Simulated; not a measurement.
LiGeSi2H4F at 2 levels of theory: results, times and hardware

LiGeSi2H4F has 9 atoms, and is taken here as neutral and with spin multiplicity 1. A run at the r²SCAN-D4/def2-SVP level (111 basis functions) took 9.3 s, on 2 threads of an AMD EPYC (Zen 3). Every run below took under ten seconds.

Neighbour distances include: Ge–Si 2.40 Å, Si–F 1.71 Å, Li–Si 2.98 Å, Li–F 1.87 Å. Single points, run with an electronic-structure code. Hardware for each run: 2 threads of an AMD EPYC (Zen 3).

Method     Basis                     Energy (hartree)  Wall time  Notes
r²SCAN-D4  def2-SVP (111 functions)  −2765.11728       9.3 s      no search from other starts
HF         STO-3G (50 functions)     −2730.62942       2.3 s

No ratio is drawn from the two times, since the runs differ in settings. A busy host probably lengthened the run of HF/STO-3G.

The r²SCAN-D4/def2-SVP run was launched with:
    dft run input.yaml --threads 2 --pin off --max-ram 4350MiB --events-out events.jsonl --progress --plain --runs-dir runs

Each time is the wall time of a single run on a host shared with other jobs, which makes it rough. The program was a development build of December 2026, and later builds may differ in speed. Unless noted, its times include a search for a lower state from other starts. Results belong to these settings; their convergence is not shown here.
